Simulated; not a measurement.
# Rb2H3 at 11 levels of theory: results, times and hardware

Rb2H3 has 5 atoms, and is taken here with a charge of −1 and with spin multiplicity 3, which need not be its ground state. A run at the CCSD(T)/def2-TZVPPD level (131 basis functions) finished in 32 s, on 4 threads of an Arm Neoverse V1, building on an earlier run. Every run below took under a minute.

Neighbour distances: Rb–Rb 5.31 Å, Rb–H 2.66 Å, H–H 0.77 Å. No bond of normal length joins Rb2H and H2, which come within 2.19 Å. Single points, computed with an electronic-structure code. Settings: unrestricted. Each one ran with 4 threads of an Arm Neoverse V1.

| Method | Basis | Energy (hartree) | Correlation energy (hartree) | Wall time | Notes |
| --- | --- | --- | --- | --- | --- |
| LDA | def2-TZVPD (93 functions) | −49.71458 | – | 0.75 s | no search from other starts; core potential; started from an earlier run |
| PBE-D4 | def2-TZVPD (93 functions) | −49.95046 | – | 1.6 s | no search from other starts; core potential; started from an earlier run |
| r²SCAN-D4 | def2-TZVPD (93 functions) | −49.97415 | – | 3.2 s | no search from other starts; core potential; started from an earlier run |
| HF | STO-3G (47 functions) | −5816.57692 | – | 0.20 s | no search from other starts |
| CAM-B3LYP-D4 | def2-TZVPD (93 functions) | −49.91035 | – | 1.9 s | no search from other starts; core potential; started from an earlier run |
| PBE0-D4 | def2-TZVPD (93 functions) | −49.95081 | – | 5.5 s | core potential; started from an earlier run |
| ωB97X-V | def2-TZVPD (93 functions) | −49.92811 | – | 7.5 s | no search from other starts; core potential; started from an earlier run |
| B2PLYP | def2-TZVPD (93 functions) | −49.76924 | – | 1.9 s | no frozen orbitals; no search from other starts; core potential; started from an earlier run |
| MP2 | def2-TZVPD (93 functions) | −49.49661 | −0.19082 | 0.40 s | no frozen orbitals; no search from other starts; core potential; started from an earlier run |
| RPA@PBE | def2-TZVPD (93 functions) | −49.67164 | −0.37830 | 2.0 s | no frozen orbitals; no search from other starts; core potential; started from an earlier run |
| CCSD(T) | def2-TZVPPD (131 functions) | −49.60026 | −0.29388 | 32 s | no frozen orbitals; no search from other starts; core potential; started from an earlier run |

No ratio to PBE-D4/def2-TZVPD is drawn for the higher levels, because of different settings or a start from an earlier run. The highest filled level lies above zero in at least one run, where the extra charge is then held only by the finite basis.

The CCSD(T)/def2-TZVPPD run was launched with `dft run in.yaml --threads 4 --pin off --events-out ev --progress --plain --max-ram 3916MiB`.

Times are wall-clock times, each measured once on a host shared with other jobs, which makes it rough. The program was a development build of December 2026, and later builds may differ in speed. Unless noted, its times include a search for a lower state from other starts. Results belong to these settings; their convergence is not shown here.
